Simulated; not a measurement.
# ZnHSO: results and run times by method

ZnHSO has 4 atoms, and is taken here with a charge of −1 and with spin multiplicity 1. A run at the CCSD(T)/def2-TZVPPD level (175 basis functions) finished in 45 s, on 2 threads of an Arm Neoverse V1.

Neighbour distances: Zn–O 2.06 Å, S–O 1.60 Å, S–H 1.36 Å. Single points, computed with an electronic-structure code. Settings: def2-TZVPPD (175 functions). Each run used 2 threads of an Arm Neoverse V1.
- PBE-D4: 2.0 s; energy −2252.98221 hartree
- r²SCAN-D4: 4.4 s; energy −2253.40711 hartree
- B3LYP-D4: 2.9 s; energy −2253.56896 hartree
- PBE0-D4: 2.9 s; energy −2253.01932 hartree, HOMO–LUMO gap 3.44 eV
- ωB97M-V: 10 s; energy −2253.34626 hartree
- CCSD(T) (15 frozen orbitals): 45 s; energy −2251.76266 hartree, correlation energy −0.93942 hartree

With matching settings and hardware, r²SCAN-D4 took about 2.2 times as long as PBE-D4, ωB97M-V about 5.0 times and CCSD(T) about 22 times.

The CCSD(T) run was launched with `dft run in.yaml --threads 2 --pin off --events-out ev --progress --plain --max-ram 4352MiB`.

Each time is the wall time of a single run on a host shared with other jobs, which makes it rough. The program was a development build of December 2026, and later builds may differ in speed. Unless noted, its times include a search for a lower state from other starts. Results belong to these settings; their convergence is not shown here.
